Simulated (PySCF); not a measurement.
# The cost of calculations on C2H5Cl

C2H5Cl (SMILES [CH2]C.[Cl-]) has 8 atoms, and is taken here with a charge of −1 and with spin multiplicity 2. A run at the PBE0-D3(BJ)/ma-def2-TZVP level (141 basis functions) took 8.3 s in PySCF, on 1 thread of an Arm Neoverse N1. Every run below took under a minute.

Neighbour distances: C–C 1.48 Å, C–H 1.10 to 1.11 Å. No bond of normal length joins C2H5 and Cl, which come within 2.74 Å. Single points, computed with PySCF 2.14.0 (with in-house routines). Settings: ma-def2-TZVP (141 functions); unrestricted; density fitting. Each one ran with 1 thread of an Arm Neoverse N1.
- OPBE: 12 s; energy −539.41111 hartree
- PBE-D3(BJ): 9.8 s; energy −539.16859 hartree
- M06-L: 26 s; energy −539.44971 hartree
- LC-ωPBE: 12 s; energy −539.29955 hartree
- PBE0-D3(BJ): 8.3 s; energy −539.22068 hartree

With matching settings and hardware, PBE0-D3(BJ) took about 0.85 times as long as PBE-D3(BJ). A ratio under one can come from fewer iterations or a quieter host. No ratio to PBE-D3(BJ) is drawn for M06-L, since the runs differ in settings. The highest filled level lies above zero in at least one run, where the extra charge is then held only by the finite basis.

Each time is the wall time of a single run on a shared host, where other jobs can slow it. The results hold for the settings shown, and need not be converged.
